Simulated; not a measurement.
# The cost of calculations on K3AsF6

The system is a crystal of composition K3AsF6. A relaxation of cell and atoms at the r²SCAN+rVV10 level (10 atoms, 4×4×4 k mesh) needed 2.2 min, on 4 threads of an Arm Neoverse V2. Every run below took under five minutes.

Starting cell: 10 atoms, space group C2, edges of 6.276, 6.276 and 6.532 Å, angles of 101°, 101° and 116°, 21.59 Å³ per atom. Relaxation of cell and atoms, computed with an electronic-structure code. Settings: plane waves to 500 eV with PAW; a 4×4×4 k mesh; no spin polarisation. r²SCAN+rVV10 took 2.2 min on 4 threads of an Arm Neoverse V2. Result: relaxed volume 21.54 Å³/atom, gap 5.08 eV.

Starting cell: 10 atoms, space group C2, edges of 6.177, 6.177 and 6.178 Å, angles of 99.7°, 99.7° and 119.8°, 19.26 Å³ per atom. Relaxation of cell and atoms, run with an electronic-structure code. Settings: plane waves to 420 eV with PAW; a 4×4×4 k mesh; no spin polarisation. PBEsol took 1.9 min on 4 threads of an Arm Neoverse V2. Result: relaxed volume 21.59 Å³/atom, gap 4.66 eV.

The r²SCAN+rVV10 run was launched with `dft run input.yaml --threads 4 --pin off --max-ram 4608MiB --backend cpu --events-out ev --progress --plain --runs-dir out`.

Each time is the wall time of a single run on a host shared with other jobs, which makes it rough. The program was a development build of December 2026, and later builds may differ in speed. Gaps are read on the k mesh, which can miss the band edges. The results hold for the settings shown, and need not be converged.
